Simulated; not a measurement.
# What PBE and CCSD(T) cost for CH3AlClLi

CH3AlClLi has 7 atoms, and is taken here as neutral and with spin multiplicity 1. A run at the CCSD(T)/def2-TZVPP level (176 basis functions) took 27 s, on 2 threads of an Arm Neoverse V2. Every run below took under a minute.

Neighbour distances include: Al–Cl 2.24 Å, Li–Cl 2.34 Å, Al–C 1.85 Å, Li–Al 2.62 Å. Single points, computed with an electronic-structure code. Settings: def2-TZVPP (176 functions). Each one ran with 2 threads of an Arm Neoverse V2.

| Method | Energy (hartree) | Correlation energy (hartree) | HOMO–LUMO gap (eV) | Wall time | Notes |
| --- | --- | --- | --- | --- | --- |
| PBE-D4 | −749.76249 | – | – | 2.5 s |  |
| r²SCAN-D4 | −750.08041 | – | – | 4.3 s |  |
| B3LYP-D4 | −750.22325 | – | – | 2.5 s |  |
| PBE0-D4 | −749.83277 | – | 4.61 | 2.4 s |  |
| ωB97M-V | −750.09550 | – | – | 8.0 s |  |
| CCSD(T) | −749.13403 | −0.55355 | – | 27 s | 11 frozen orbitals |

At the same numerical settings on the same kind of machine, r²SCAN-D4 took about 1.7 times as long as PBE-D4, ωB97M-V about 3.2 times and CCSD(T) about 11 times.

The CCSD(T) run was launched with `dft run in.yaml --threads 2 --pin off --events-out ev --progress --plain --max-ram 4352MiB`.

Times are wall-clock times, each measured once on a shared host, where other jobs can slow it. The times of the program are those of a development build of December 2026. Unless noted, its times include a search for a lower state from other starts. The results hold for the settings shown, and need not be converged.
